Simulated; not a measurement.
# ScZn: results and run times by method

The system is a crystal of composition ScZn. A run at the r²SCAN level (2 atoms, 18×18×10 k mesh) needed 36 s, on 1 thread of an Arm Neoverse V1. Every run below took under a minute.

Cell: 2 atoms, space group P-6m2, edges of 3.243, 3.243 and 4.490 Å, angles of 90°, 90° and 120°, 20.45 Å³ per atom. Single points with forces and stress, run with an electronic-structure code. Settings: an 18×18×10 k mesh; no spin polarisation. Each run used 1 thread of an Arm Neoverse V1.

| Method | Basis | Gap (eV) | Pressure (GPa) | Wall time | Notes |
| --- | --- | --- | --- | --- | --- |
| PBE | PAW, 420 eV | none | 0.0 | 45 s | also bands on a path, DOS, Bader charges, populations and fields on a grid |
| r²SCAN | PAW, 500 eV | none | −1.1 | 36 s |  |

No ratio is drawn from the two times, since the runs differ in settings.

The r²SCAN run was launched with `dft run input.yaml --threads 1 --pin off --max-ram 2560MiB --backend cpu --events-out ev --progress --plain --runs-dir out`.

Times are wall-clock times, each measured once on a host shared with other jobs, which makes it rough. The program was a development build of December 2026, and later builds may differ in speed. Results belong to these settings; their convergence is not shown here.
